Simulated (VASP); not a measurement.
# The cost of calculations on UZrN2

The system is a crystal of composition UZrN2. A run at the r²SCAN+rVV10+U level (4 atoms, 8×8×8 k mesh) needed 2.9 h in VASP, with 1 MPI rank on an AMD EPYC 7R13 (Zen 3).

Cell: 4 atoms, space group R-3m, edges of 6.055 Å, angles of 32°, 13.86 Å³ per atom. Single point with forces, stress and populations, computed with VASP 6.6.1. Settings: plane waves to 600 eV with PAW (N, U, Zr_sv); a 6×6×6 k mesh; spin-polarised. PBE+U (U = 4 eV on U) took 7.8 min with 1 MPI rank on an Intel Xeon Platinum 8259CL (Cascade Lake). Result: no gap, pressure 0.7 GPa, net moment 2.25 μB.

Another cell: 4 atoms, space group R-3m, edges of 6.056 Å, angles of 32°, 13.85 Å³ per atom. Single point with forces, stress and populations, computed with VASP 6.6.1. Settings: plane waves to 800 eV with PAW (N, U, Zr_sv); an 8×8×8 k mesh; spin-polarised. r²SCAN+rVV10+U (U = 2 eV on U) took 2.9 h with 1 MPI rank on an AMD EPYC 7R13 (Zen 3). Result: no gap, pressure −3.5 GPa, largest force 0.045 eV/Å, net moment 2.33 μB.

The time of r²SCAN+rVV10+U includes a first step with PBE, which took 32 min. A busy host probably lengthened the run of r²SCAN+rVV10+U.

Each step of the r²SCAN+rVV10+U run was launched with `mpirun -np 1 vasp_std > vasp.out`.

Each time is the wall time of a single run on a shared host, where other jobs can slow it. Some runs may not have reached the lowest state. Results belong to these settings; their convergence is not shown here.
